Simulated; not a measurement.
# Timings for CaMg2Bi2: PBE, G₀W₀@PBE and more

The system is a crystal of composition CaMg2Bi2. A run at the G₀W₀@PBE level (5 atoms, 6×6×2 k mesh) finished in 21 s, on one NVIDIA H100 GPU and 2 threads of an AMD EPYC 7R13 (Zen 3). Every run below took under five minutes.

Cell: 5 atoms, space group P-3m1, edges of 4.730, 4.730 and 7.680 Å, angles of 90°, 90° and 120°, 29.76 Å³ per atom. Single points, computed with an electronic-structure code. Settings: no spin polarisation.

| Method | Basis | k mesh | Gap (eV) | Pressure (GPa) | Largest force (eV/Å) | Wall time | Hardware | Notes |
| --- | --- | --- | --- | --- | --- | --- | --- | --- |
| PBE | PAW, 420 eV | 6×6×4 | 0.56 | 1.3 | 0.150 | 5.9 s | 2 threads, AMD EPYC 7R13 (Zen 3) | also forces, stress and bands on a path |
| r²SCAN | PAW, 500 eV | 6×6×4 | 1.09 | 0.5 | 0.050 | 6.0 s | 2 threads, AMD EPYC 7R13 (Zen 3) | also forces, stress and bands on a path |
| HSE06 | PAW, 420 eV | 6×6×2 | 1.12 | 0.5 | 0.045 | 35 s | 1 × NVIDIA H100 + 2 threads, AMD EPYC 7R13 (Zen 3) | also forces, stress and bands on a path |
| PBE0 | PAW, 420 eV | 6×6×2 | 1.67 | 0.5 | 0.048 | 36 s | 1 × NVIDIA H100 + 2 threads, AMD EPYC 7R13 (Zen 3) | also forces, stress and bands on a path |
| G₀W₀@HSE06 | PAW, 420 eV | 6×6×2 | 1.43 | – | – | 63 s | 1 × NVIDIA H100 + 2 threads, AMD EPYC 7R13 (Zen 3) | 337 empty bands; screening to 100 eV; contour deformation |
| G₀W₀@PBE | PAW, 420 eV | 6×6×2 | 1.11 | – | – | 21 s | 1 × NVIDIA H100 + 2 threads, AMD EPYC 7R13 (Zen 3) | 337 empty bands; screening to 100 eV; contour deformation |
| G₀W₀@PBEsol | PAW, 420 eV | 6×6×2 | 1.00 | – | – | 26 s | 1 × NVIDIA H100 + 2 threads, AMD EPYC 7R13 (Zen 3) | 748 empty bands; screening to 170 eV; contour deformation |

No ratio to PBE is drawn for the higher levels, since the runs differ in hardware or settings. The 1.43 eV of G₀W₀@HSE06 is a quasiparticle gap; its starting point has 1.12 eV.

Starting cell: 5 atoms, space group P-3m1, edges of 4.793, 4.793 and 7.723 Å, angles of 90°, 90° and 120°, 30.73 Å³ per atom. Relaxations of cell and atoms, run with an electronic-structure code. Settings: a 6×6×4 k mesh; no spin polarisation. Hardware for each run: 2 threads of an AMD EPYC 7R13 (Zen 3).

| Method | Basis | Relaxed volume (Å³/atom) | Gap (eV) | Wall time |
| --- | --- | --- | --- | --- |
| PBEsol | PAW, 420 eV | 29.50 | 0.51 | 9.0 s |
| r²SCAN | PAW, 500 eV | 30.12 | 1.10 | 23 s |

No cost ratio is given, since the runs differ in settings.

The r²SCAN (relaxation) run was launched with `dft run input.yaml --threads 2 --pin off --max-ram 18432MiB --backend cpu --events-out ev --progress --plain --runs-dir out`.

Times are wall-clock times, each measured once on a host shared with other jobs, which makes it rough. Other jobs may have used the GPU too. The times of the program are those of a development build of December 2026. Gaps are read on the k mesh, which can miss the band edges. Results belong to these settings; their convergence is not shown here.
